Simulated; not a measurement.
# How long does HSE06 take for Si22BiO48?

The system is a supercell of composition Si22BiO48 with a charge of +1 per cell. A run at the HSE06 level (71 atoms, 1×1×1 shifted k mesh) took 54 s, on one NVIDIA GB300 GPU and 8 threads of an Arm Neoverse V2.

Cell: 71 atoms, edges of 9.902, 9.902 and 10.886 Å, angles of 90°, 90° and 120°, 13.02 Å³ per atom. Single points with forces, populations and analysis of states, computed with an electronic-structure code. Settings: a 1×1×1 shifted k mesh; spin-polarised; symmetry off. Each one ran with one NVIDIA GB300 GPU and 8 threads of an Arm Neoverse V2.

| Method | Basis | Gap (eV) | Largest force (eV/Å) | Net moment (μB) | Wall time |
| --- | --- | --- | --- | --- | --- |
| r²SCAN | PAW, 500 eV | 0.39 | 1.093 | 2.00 | 9.8 s |
| HSE06 | PAW, 420 eV | 0.79 | 2.207 | 2.00 | 54 s |

No ratio is drawn from the two times, since the runs differ in settings. The forces show that the atoms are well away from equilibrium.

The HSE06 run was launched with `dft run in.yaml --threads 8 --pin off --max-ram 118750MiB --runs-dir r --events-out ev --progress --plain --backend cuda --devices 0,`.

Times are wall-clock times, each measured once on a shared host, where other jobs can slow it. Other jobs may have used the GPU too. The program was a development build of December 2026, and later builds may differ in speed. With spin, its times can include a search for a lower state. Gaps lie between the cell's highest filled and lowest empty level on the k mesh. The 1×1×1 mesh is coarse, and a denser one would cost more. Results belong to these settings; their convergence is not shown here.
